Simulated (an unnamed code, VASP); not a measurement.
The cost of calculations on RuSbS

The system is a crystal of composition RuSbS. A relaxation of cell and atoms at the r²SCAN+rVV10 level (6 atoms, 12×12×4 k mesh) needed 54 min in VASP, with 1 MPI rank on an Intel Xeon.

Starting cell: 6 atoms, space group P6_3/mmc, edges of 3.925, 3.925 and 8.222 Å, angles of 90°, 90° and 120°, 18.28 Å³ per atom. Relaxation of cell and atoms, computed with VASP 6.6.1. Settings: plane waves to 550 eV with PAW (Ru_pv, S, Sb); a 12×12×4 k mesh; no spin polarisation. r²SCAN+rVV10 took 54 min with 1 MPI rank on an Intel Xeon. Result: relaxed volume 18.64 Å³/atom, no gap.

The time of r²SCAN+rVV10 includes a first relaxation with PBE, which took 13 min.

Starting cell: 6 atoms, edges of 3.885, 3.882 and 8.244 Å, angles of 90°, 90.2° and 120°, 17.96 Å³ per atom. Relaxation of cell and atoms, computed with the unnamed code. Settings: plane waves to 420 eV with PAW; a 6×6×2 k mesh; no spin polarisation; PBEsol. Result: relaxed volume 19.75 Å³/atom, no gap.

Each step of the r²SCAN+rVV10 run was launched with:
    mpirun -np 1 vasp_std > vasp.out

Each time is the wall time of a single run on a host shared with other jobs, which makes it rough. The unnamed code was a development build of December 2026. Results belong to these settings; their convergence is not shown here.
